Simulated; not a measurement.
# Ca26HF54 at 2 levels of theory: results, times and hardware

The system is a supercell of composition Ca26HF54 with a charge of +1 per cell. A run at the r²SCAN level (81 atoms, 1×1×1 k mesh) needed 43 s, on 8 threads of an Arm Neoverse V2. Every run below took under a minute.

Cell: 81 atoms, edges of 11.692 Å, angles of 60°, 13.95 Å³ per atom. Single points with forces, computed with an electronic-structure code. Settings: a 1×1×1 k mesh; no spin polarisation. Each one ran with 8 threads of an Arm Neoverse V2.
- PBE (plane waves to 420 eV with PAW (an earlier set); started from an earlier run): 3.8 s; gap 0.01 eV, largest force 0.007 eV/Å
- r²SCAN (plane waves to 500 eV with PAW (an earlier set)): 43 s; gap 0.02 eV, largest force 0.418 eV/Å

No ratio is drawn from the two times, since the runs differ in settings.

The r²SCAN run was launched with `dft run input.yaml --threads 8 --pin off --max-ram 19783MiB --backend cpu --events-out ev --progress --plain --runs-dir out`.

Each time is the wall time of a single run on a shared host, where other jobs can slow it. The times of the program are those of a development build of December 2026. Gaps lie between the cell's highest filled and lowest empty level on the k mesh. Results belong to these settings; their convergence is not shown here.
